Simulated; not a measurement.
How long does CCSDT(Q) take for Ge2HF?

Ge2HF has 4 atoms, and is taken here as neutral and with spin multiplicity 3, which need not be its ground state. A run at the CCSDT(Q)/cc-pVDZ level (73 basis functions) needed 16 s, on one NVIDIA H100 GPU and 2 threads of an AMD EPYC 7R13 (Zen 3). Every run below took under a minute.

Neighbour distances: Ge–Ge 2.39 Å, Ge–F 1.75 Å, Ge–H 1.56 Å. Single points, run with an electronic-structure code. Settings: cc-pVDZ (73 functions); unrestricted.

Method    Energy (hartree)  Correlation energy (hartree)  Wall time  Hardware                                            Notes
PBE       −4253.64686       –                             1.9 s      1 thread, AMD EPYC 7R13 (Zen 3)
r²SCAN    −4254.30385       –                             5.0 s      1 thread, AMD EPYC 7R13 (Zen 3)
HF        −4250.68374       –                             2.5 s      1 thread, AMD EPYC 7R13 (Zen 3)
B3LYP     −4254.45846       –                             3.4 s      1 thread, AMD EPYC 7R13 (Zen 3)
PBE0      −4253.74834       –                             3.7 s      1 thread, AMD EPYC 7R13 (Zen 3)
ωB97M-V   −4254.10985       –                             14 s       1 thread, AMD EPYC 7R13 (Zen 3)
B2PLYP    −4253.45846       –                             4.2 s      1 thread, AMD EPYC 7R13 (Zen 3)                     29 frozen orbitals
RPA@PBE   −4251.17879       −0.54888                      6.5 s      1 thread, AMD EPYC 7R13 (Zen 3)                     29 frozen orbitals
CCSD(T)   −4251.04547       −0.36173                      12 s       1 thread, AMD EPYC 7R13 (Zen 3)                     29 frozen orbitals
CCSDT(Q)  −4251.04786       −0.36411                      16 s       1 × NVIDIA H100 + 2 threads, AMD EPYC 7R13 (Zen 3)  29 frozen orbitals

No ratio to PBE is drawn for the higher levels, because of different hardware or searches for a lower state. CCSDT(Q) lies 2.39 millihartree below CCSD(T).

The CCSDT(Q) run was launched with:
    dft run in.yaml --threads 2 --pin off --events-out ev --progress --plain --max-ram 24576MiB --backend cuda --devices 0, --max-vram 18GiB

Times are wall-clock times, each measured once on a host shared with other jobs, which makes it rough. Other jobs may have used the GPU too. The program was a development build of December 2026, and later builds may differ in speed. Unless noted, its times include a search for a lower state from other starts. Results belong to these settings; their convergence is not shown here.
